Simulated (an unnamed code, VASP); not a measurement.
# The cost of calculations on Sn

The system is a crystal of composition Sn. A relaxation of cell and atoms at the HSE06 level (1 atom, 6×6×6 k mesh) took 97 s in the unnamed code, on one NVIDIA H100 GPU and 2 threads of an AMD EPYC 7R13 (Zen 3).

Starting cell: 1 atom, space group Immm, edges of 3.406 Å, angles of 119.1°, 117.2° and 93.3°, 28.67 Å³ per atom. Relaxations of cell and atoms, run with the unnamed code. Settings: no spin polarisation.

| Method | Basis | k mesh | Relaxed volume (Å³/atom) | Gap (eV) | Wall time | Hardware |
| --- | --- | --- | --- | --- | --- | --- |
| PBE | all-electron LAPW | 11×11×11 | 28.05 | none | 39 s | 1 thread, Arm Neoverse V1 |
| RPBE | all-electron LAPW | 11×11×11 | 28.89 | none | 50 s | 1 thread, Arm Neoverse V1 |
| r²SCAN | PAW, 500 eV | 11×11×11 | 27.35 | none | 37 s | 2 threads, Arm Neoverse V1 |
| HF | PAW, 420 eV | 6×6×6 | 31.00 | none | 99 s | 2 threads, Arm Neoverse V2 |
| HSE06 | PAW, 420 eV | 6×6×6 | 27.36 | none | 97 s | 1 × NVIDIA H100 + 2 threads, AMD EPYC 7R13 (Zen 3) |
| PBE0 | PAW, 420 eV | 6×6×6 | 27.29 | none | 2.2 min | 1 × NVIDIA H100 + 2 threads, AMD EPYC 7R13 (Zen 3) |

No ratio to PBE is drawn for r²SCAN, HSE06 or PBE0, since the runs differ in hardware and settings.

The cell is the same as at the start above. Single points, computed with VASP 6.6.1. Settings: plane waves to 520 eV with PAW (Sn_d); no spin polarisation.

| Method | k mesh | Gap (eV) | Pressure (GPa) |
| --- | --- | --- | --- |
| PBE | 11×11×11 | none | −1.1 |
| r²SCAN | 11×11×11 | none | −2.2 |
| PBE0 | 6×6×6 | none | −1.5 |

Each step of the PBE0 (VASP) run was launched with `mpirun -np 1 vasp_std > vasp.out`.

Times are wall-clock times, each measured once on a host shared with other jobs, which makes it rough. Other jobs may have used the GPU too. The times of the unnamed code are those of a development build of December 2026. The results hold for the settings shown, and need not be converged.
